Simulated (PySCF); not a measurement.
The cost of calculations on C4H4BrNO2

C4H4BrNO2 (SMILES COc1cc(Br)no1) has 12 atoms, and is taken here as neutral and with spin multiplicity 1. A run at the B3LYP/def2-SVP level (150 basis functions) finished in 8.2 s in PySCF, on 1 thread of an Arm Neoverse V1. Every run below took under a minute.

Neighbour distances include: C–Br 1.86 Å, N–O 1.36 Å, C–O 1.33 to 1.42 Å, C–N 1.30 Å. NMR calculation, run with PySCF 2.14.0 (with in-house routines). Settings: pcSseg-1 (180 functions); density fitting; continuum solvent, dimethylsulfoxide. WP04 took 21 s on 1 thread of an Arm Neoverse V1. Result: mean C shielding 46.3 ppm, mean H shielding 27.33 ppm, HOMO–LUMO gap 5.73 eV.

The geometry is the same as above. Single point, computed with PySCF 2.14.0 (with in-house routines). Settings: def2-SVP (150 functions); density fitting; continuum solvent, dimethylsulfoxide. B3LYP took 8.2 s on 1 thread of an Arm Neoverse V1. Result: energy −2933.56489 hartree, HOMO–LUMO gap 6.47 eV, dipole 6.12 D.

Each time is the wall time of a single run on a host shared with other jobs, which makes it rough. Results belong to these settings; their convergence is not shown here.
